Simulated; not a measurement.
TaW6Ge at 2 levels of theory: results, times and hardware

The system is a crystal of composition TaW6Ge. A run at the r²SCAN level (8 atoms, 10×10×4 k mesh) finished in 87 s, on 1 thread of an Arm Neoverse V2. Every run below took under five minutes.

Cell: 8 atoms, space group P4mm, edges of 3.248, 3.248 and 12.280 Å, angles of 90°, 16.19 Å³ per atom. Single points with forces and stress, run with an electronic-structure code. Settings: no spin polarisation. Each one ran with 1 thread of an Arm Neoverse V2.

Method  Basis        k mesh   Gap (eV)  Pressure (GPa)  Largest force (eV/Å)  Wall time
PBE     PAW, 420 eV  6×6×2    none      0.0             0.133                 12 s
r²SCAN  PAW, 500 eV  10×10×4  none      −4.3            0.134                 87 s

No cost ratio is given, since the runs differ in settings.

The r²SCAN run was launched with:
    dft run input.yaml --threads 1 --pin off --max-ram 2560MiB --backend cpu --events-out ev --progress --plain --runs-dir out

Times are wall-clock times, each measured once on a host shared with other jobs, which makes it rough. The times of the program are those of a development build of December 2026. Results belong to these settings; their convergence is not shown here.
